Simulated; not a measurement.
# Zn6O6 at 2 levels of theory: results, times and hardware

Zn6O6 has 12 atoms, and is taken here as neutral and with spin multiplicity 3, which need not be its ground state. A run at the PBE0-D4/def2-TZVP level (474 basis functions) took 31 s, on one NVIDIA H100 GPU and 2 threads of an AMD EPYC 7R13 (Zen 3). Every run below took under a minute.

Neighbour distances: Zn–Zn 2.63 to 2.99 Å, Zn–O 1.91 to 2.09 Å. Single points, computed with an electronic-structure code. Settings: def2-TZVP (474 functions); unrestricted; no search from other starts; density fitting. Hardware for each run: one NVIDIA H100 GPU and 2 threads of an AMD EPYC 7R13 (Zen 3).
- PBE-D4 (started from an earlier run): 14 s; energy −11126.04265 hartree
- PBE0-D4: 31 s; energy −11126.07595 hartree

No cost ratio is given, since the runs differ in settings.

The PBE0-D4 run was launched with `dft run in.yaml --threads 2 --pin off --events-out ev --progress --plain --max-ram 22528MiB --backend cuda --devices 0, --max-vram 18GiB`.

Each time is the wall time of a single run on a shared host, where other jobs can slow it. Other jobs may have used the GPU too. The times of the program are those of a development build of December 2026. Results belong to these settings; their convergence is not shown here.
